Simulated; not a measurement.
# Au4In at 8 levels of theory: results, times and hardware

Au4In has 5 atoms, and is taken here with a charge of −1 and with spin multiplicity 1. A run at the RPA@PBE/def2-TZVPD level (228 basis functions) needed 16 s, on 4 threads of an Arm Neoverse V1, building on an earlier run. Every run below took under a minute.

Neighbour distances: Au–Au 2.62 to 2.79 Å, Au–In 2.80 to 2.93 Å. Single points, run with an electronic-structure code. Settings: def2-TZVPD (228 functions); no search from other starts; core potential; started from an earlier run. Each run used 4 threads of an Arm Neoverse V1.

| Method | Energy (hartree) | Correlation energy (hartree) | HOMO–LUMO gap (eV) | Wall time | Notes |
| --- | --- | --- | --- | --- | --- |
| BLYP-D4 | −733.28799 | – | 1.86 | 5.5 s |  |
| PBE-D4 | −733.55030 | – | 1.93 | 6.0 s | also forces |
| r²SCAN-D4 | −733.66612 | – | 2.14 | 11 s |  |
| PBE0-D4 | −733.33301 | – | 3.02 | 9.5 s |  |
| ωB97X-V | −733.13865 | – | 6.10 | 23 s |  |
| B2PLYP | −732.36767 | – | – | 16 s | 4 frozen orbitals |
| MP2 | −730.68371 | −2.13113 | – | 8.5 s | 4 frozen orbitals |
| RPA@PBE | −731.10465 | −2.66534 | – | 16 s | 4 frozen orbitals |

No ratio to PBE-D4 is drawn for the higher levels, since the runs differ in settings.

The RPA@PBE run was launched with `dft run in.yaml --threads 4 --pin off --events-out ev --progress --plain --max-ram 4787MiB`.

Each time is the wall time of a single run on a shared host, where other jobs can slow it. The times of the program are those of a development build of December 2026. The results hold for the settings shown, and need not be converged.
